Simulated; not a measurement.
# How long does r²SCAN take for C9H7?

C9H7 (SMILES C#Cc1cccc([CH2+])c1) has 16 atoms, and is taken here with a charge of +1 and with spin multiplicity 1. A run at the r²SCAN-D4/def2-SVP level (161 basis functions) needed 2.0 s, on 4 threads of an Arm Neoverse V1. Every run below took under ten seconds.

Neighbour distances: C–C 1.20 to 1.44 Å, C–H 1.05 to 1.08 Å. Single points, computed with an electronic-structure code. Hardware for each run: 4 threads of an Arm Neoverse V1.

| Method | Basis | Energy (hartree) | Wall time | Notes |
| --- | --- | --- | --- | --- |
| r²SCAN-D4 | def2-SVP (161 functions) | −346.33084 | 2.0 s | no search from other starts |
| HF | STO-3G (52 functions) | −340.37656 | 0.22 s |  |

No ratio is drawn from the two times, since the runs differ in settings.

The r²SCAN-D4/def2-SVP run was launched with `dft run input.yaml --threads 4 --pin off --max-ram 7830MiB --events-out events.jsonl --progress --plain --runs-dir runs`.

Times are wall-clock times, each measured once on a shared host, where other jobs can slow it. The program was a development build of December 2026, and later builds may differ in speed. Unless noted, its times include a search for a lower state from other starts. The results hold for the settings shown, and need not be converged.
